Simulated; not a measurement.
# C2H5F2In at 3 levels of theory: results, times and hardware

C2H5F2In (SMILES C[CH2][In]([F])[F]) has 10 atoms, and is taken here as neutral and with spin multiplicity 3, which need not be its ground state. A run at the revPBE0-D3(BJ)/def2-TZVPD level (255 basis functions) needed 51 s, on 4 threads of an Arm Neoverse V1. Every run below took under a minute.

Neighbour distances: In–F 1.94 to 1.95 Å, In–C 2.14 Å, C–C 1.52 Å, C–H 1.09 Å. Single points, run with an electronic-structure code. Settings: core potential. Hardware for each run: 4 threads of an Arm Neoverse V1.
- LDA (def2-mTZVPP, 147 functions; restricted open-shell): 5.5 s; energy −466.70080 hartree
- revPBE0-D3(BJ) (def2-TZVPD, 255 functions; unrestricted): 51 s; energy −468.96829 hartree
- r²SCAN0-D3(BJ)-ATM (def2-SVPD, 158 functions; restricted open-shell; also forces): 19 s; energy −468.58307 hartree, dipole 7.91 D

No ratio to LDA/def2-mTZVPP is drawn for revPBE0-D3(BJ)/def2-TZVPD or r²SCAN0-D3(BJ)-ATM/def2-SVPD, since the runs differ in settings.

The revPBE0-D3(BJ)/def2-TZVPD run was launched with `dft run in.yaml --threads 4 --pin off --events-out ev --progress --plain --max-ram 10444MiB`.

Times are wall-clock times, each measured once on a host shared with other jobs, which makes it rough. The times of the program are those of a development build of December 2026. Unless noted, its times include a search for a lower state from other starts. The results hold for the settings shown, and need not be converged.
